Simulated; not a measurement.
CBSe2: results and run times by method

CBSe2 (SMILES [Se]1B2[Se+]=C12) has 4 atoms, and is taken here with a charge of +1 and with spin multiplicity 1. A run at the CCSD(T)/def2-TZVPP level (158 basis functions) needed 18 s, on 2 threads of an Arm Neoverse V1.

Neighbour distances: C–Se 1.84 Å, B–Se 1.87 Å, B–C 1.66 Å. Single points, computed with an electronic-structure code. Each one ran with 2 threads of an Arm Neoverse V1.

Method   Basis                       Energy (hartree)  Correlation energy (hartree)  HOMO–LUMO gap (eV)  Wall time  Notes
PBE0     def2-TZVPD (188 functions)  −4865.03451       –                             4.51                8.7 s      also forces
CCSD(T)  def2-TZVPP (158 functions)  −4862.66423       −0.80740                      –                   18 s       20 frozen orbitals

No ratio is drawn from the two times, since the runs differ in settings.

Another geometry was used too. Neighbour distances: C–Se 1.86 Å, B–Se 1.83 Å, B–C 1.65 Å. Single point, run with an electronic-structure code. Settings: def2-SVP (92 functions); no search from other starts. r²SCAN-D4 took 1.7 s on 2 threads of an Arm Neoverse V1. Result: energy −4864.97632 hartree.

The CCSD(T)/def2-TZVPP run was launched with:
    dft run input.yaml --threads 2 --pin off --max-ram 4350MiB --events-out events.jsonl --progress --plain --runs-dir runs

Each time is the wall time of a single run on a shared host, where other jobs can slow it. The program was a development build of December 2026, and later builds may differ in speed. Unless noted, its times include a search for a lower state from other starts. The results hold for the settings shown, and need not be converged.
